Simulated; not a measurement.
# ZrOF: results and run times by method

ZrOF has 3 atoms, and is taken here as neutral and with spin multiplicity 4, which need not be its ground state. A run at the CCSDT(Q)/def2-SVP level (59 basis functions) finished in 63 s, on one NVIDIA H100 GPU and 2 threads of an AMD EPYC 7R13 (Zen 3). Every run below took under five minutes.

Neighbour distances: Zr–F 1.91 Å, Zr–O 2.00 Å. Single points, run with an electronic-structure code. Settings: def2-SVP (59 functions); unrestricted; core potential.

| Method | Energy (hartree) | Correlation energy (hartree) | Dipole (D) | Wall time | Hardware | Notes |
| --- | --- | --- | --- | --- | --- | --- |
| LDA | −220.64095 | – | – | 8.0 s | 1 thread, AMD EPYC 7R13 (Zen 3) |  |
| PBE | −221.78185 | – | – | 16 s | 1 thread, AMD EPYC 7R13 (Zen 3) |  |
| r²SCAN | −221.88856 | – | 1.51 | 72 s | 1 thread, AMD EPYC 7R13 (Zen 3) | also forces |
| HF | −220.71674 | – | – | 5.5 s | 1 thread, AMD EPYC 7R13 (Zen 3) |  |
| B3LYP | −221.95608 | – | – | 8.5 s | 1 thread, AMD EPYC 7R13 (Zen 3) |  |
| PBE0 | −221.75336 | – | 1.59 | 29 s | 1 thread, AMD EPYC 7R13 (Zen 3) | also forces |
| ωB97M-V | −221.80519 | – | 1.60 | 3.0 min | 1 thread, AMD EPYC 7R13 (Zen 3) | also forces |
| B2PLYP | −221.64472 | – | – | 40 s | 1 thread, AMD EPYC 7R13 (Zen 3) | 6 frozen orbitals |
| RPA@PBE | −221.29726 | −0.63792 | – | 24 s | 1 thread, AMD EPYC 7R13 (Zen 3) | 6 frozen orbitals |
| CCSDT(Q) | −221.12681 | −0.41007 | – | 63 s | 1 × NVIDIA H100 + 2 threads, AMD EPYC 7R13 (Zen 3) | 6 frozen orbitals |

No ratio to PBE is drawn for the higher levels, because of different hardware or settings or searches for a lower state.

The CCSDT(Q) run was launched with `dft run in.yaml --threads 2 --pin off --events-out ev --progress --plain --max-ram 24576MiB --backend cuda --devices 0, --max-vram 18GiB`.

Each time is the wall time of a single run on a host shared with other jobs, which makes it rough. Other jobs may have used the GPU too. The times of the program are those of a development build of December 2026. Unless noted, its times include a search for a lower state from other starts. The results hold for the settings shown, and need not be converged.
